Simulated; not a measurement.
# Timings for CH7OSiTe: r²SCAN, CCSD(T) and more

CH7OSiTe (SMILES C[SiH](O)[TeH2+]) has 11 atoms, and is taken here with a charge of +1 and with spin multiplicity 1. A run at the CCSD(T)/def2-SVP level (107 basis functions) needed 22 s, on 2 threads of an Intel Xeon at 2.5 GHz (Skylake/Cascade Lake). Every run below took under a minute.

Neighbour distances include: Si–Te 2.69 Å, Si–O 1.63 Å, Si–C 1.84 Å, Te–H 1.67 Å. Single points, computed with an electronic-structure code. Settings: core potential. Hardware for each run: 2 threads of an Intel Xeon at 2.5 GHz (Skylake/Cascade Lake).

| Method | Basis | Energy (hartree) | Correlation energy (hartree) | HOMO–LUMO gap (eV) | Wall time | Notes |
| --- | --- | --- | --- | --- | --- | --- |
| PBE0 | def2-TZVPD (242 functions) | −674.66869 | – | 6.92 | 18 s | also forces |
| MP2 | def2-TZVPP (252 functions) | −673.62516 | −1.00780 | – | 15 s | 11 frozen orbitals |
| CCSD(T) | def2-SVP (107 functions) | −672.97423 | −0.62183 | – | 22 s | 11 frozen orbitals |

No ratio to PBE0/def2-TZVPD is drawn for MP2/def2-TZVPP or CCSD(T)/def2-SVP, since the runs differ in settings.

Another geometry was used too. Neighbour distances include: Si–Te 2.68 Å, Si–O 1.61 Å, Si–C 1.89 Å, Te–H 1.62 Å. Single point, run with an electronic-structure code. Settings: def2-SVP (107 functions); no search from other starts; core potential. r²SCAN-D4 took 3.6 s on 2 threads of an Intel Xeon at 2.5 GHz (Skylake/Cascade Lake). Result: energy −674.66255 hartree.

The CCSD(T)/def2-SVP run was launched with `dft run input.yaml --threads 2 --pin off --max-ram 4350MiB --events-out events.jsonl --progress --plain --runs-dir runs`.

Each time is the wall time of a single run on a shared host, where other jobs can slow it. The times of the program are those of a development build of December 2026. Unless noted, its times include a search for a lower state from other starts. Results belong to these settings; their convergence is not shown here.
